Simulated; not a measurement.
C6MoO6 at 9 levels of theory: results, times and hardware

C6MoO6 has 13 atoms, and is taken here as neutral and with spin multiplicity 1. A run at the RPA@PBE/def2-SVP level (199 basis functions) took 12 s, on 4 threads of an Arm Neoverse V1, building on an earlier run. Every run below took under a minute.

Neighbour distances: Mo–C 2.05 Å, C–O 1.14 Å. Single points, computed with an electronic-structure code. Settings: def2-TZVPP; core potential.

Method     Energy (hartree)  Wall time  Hardware                                            Notes
PBE-D4     −747.98807        5.6 s      8 threads, Arm Neoverse V1                          also forces
r²SCAN-D4  −748.35975        10 s       8 threads, Arm Neoverse V1                          also forces
B3LYP-D4   −748.68807        13 s       8 threads, Arm Neoverse V1                          also forces
PBE0-D4    −747.89115        12 s       8 threads, Arm Neoverse V1                          also forces
ωB97M-V    −748.38744        29 s       8 threads, Arm Neoverse V1                          also forces
PBE-QIDH   −747.72178        3.8 s      1 × NVIDIA H100 + 4 threads, AMD EPYC 7R13 (Zen 3)
MP2        −747.19060        3.3 s      1 × NVIDIA H100 + 4 threads, AMD EPYC 7R13 (Zen 3)
CCSD(T)    −747.24086        41 s       1 × NVIDIA H100 + 4 threads, AMD EPYC 7R13 (Zen 3)

On like hardware and at like settings, r²SCAN-D4 took about 1.8 times as long as PBE-D4, and ωB97M-V about 5.2 times. No ratio to PBE-D4 is drawn for PBE-QIDH, MP2 or CCSD(T), since the runs differ in hardware and settings.

Another geometry was used too. Neighbour distances: Mo–C 2.06 Å, C–O 1.16 Å. Single points, computed with an electronic-structure code. Settings: def2-SVP (199 functions); no search from other starts; core potential; started from an earlier run. Each run used 4 threads of an Arm Neoverse V1.

Method   Energy (hartree)  Correlation energy (hartree)  HOMO–LUMO gap (eV)  Wall time  Notes
PBE-D4   −747.18039        –                             3.62                4.3 s
RPA@PBE  −746.53437        −3.22030                      –                   12 s       12 frozen orbitals

No ratio is drawn from the two times, because of a start from an earlier run.

The RPA@PBE/def2-SVP run was launched with:
    dft run in.yaml --threads 4 --pin off --events-out ev --progress --plain --max-ram 9574MiB

Each time is the wall time of a single run on a shared host, where other jobs can slow it. Other jobs may have used the GPU too. The program was a development build of December 2026, and later builds may differ in speed. Unless noted, its times include a search for a lower state from other starts. The results hold for the settings shown, and need not be converged.
